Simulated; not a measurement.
# How long does r²SCAN take for Yb2NiCuAl2?

The system is a crystal of composition Yb2NiCuAl2. A relaxation of cell and atoms at the r²SCAN level (18 atoms, 6×6×6 k mesh) finished in 36 min, on 8 threads of an Intel Xeon at 2.7 GHz.

Starting cell: 18 atoms, space group Cm, edges of 6.818, 7.991 and 7.991 Å, angles of 62.9°, 64.7° and 64.7°, 18.64 Å³ per atom. Relaxations of cell and atoms, run with an electronic-structure code. Settings: a 6×6×6 k mesh; no spin polarisation.
- PBE (plane waves to 420 eV with PAW): 30 min on 4 threads of an Arm Neoverse V2; relaxed volume 18.64 Å³/atom, no gap
- PBEsol (plane waves to 420 eV with PAW): 20 min on 4 threads of an Intel Xeon Platinum 8375C (Ice Lake); relaxed volume 17.75 Å³/atom, no gap
- r²SCAN (plane waves to 500 eV with PAW): 36 min on 8 threads of an Intel Xeon at 2.7 GHz; relaxed volume 18.15 Å³/atom, no gap

No ratio to PBE is drawn for r²SCAN, since the runs differ in hardware and settings.

The r²SCAN run was launched with `dft run input.yaml --threads 8 --pin off --max-ram 20480MiB --backend cpu --events-out ev --progress --plain --runs-dir out`.

Each time is the wall time of a single run on a shared host, where other jobs can slow it. The times of the program are those of a development build of December 2026. Results belong to these settings; their convergence is not shown here.
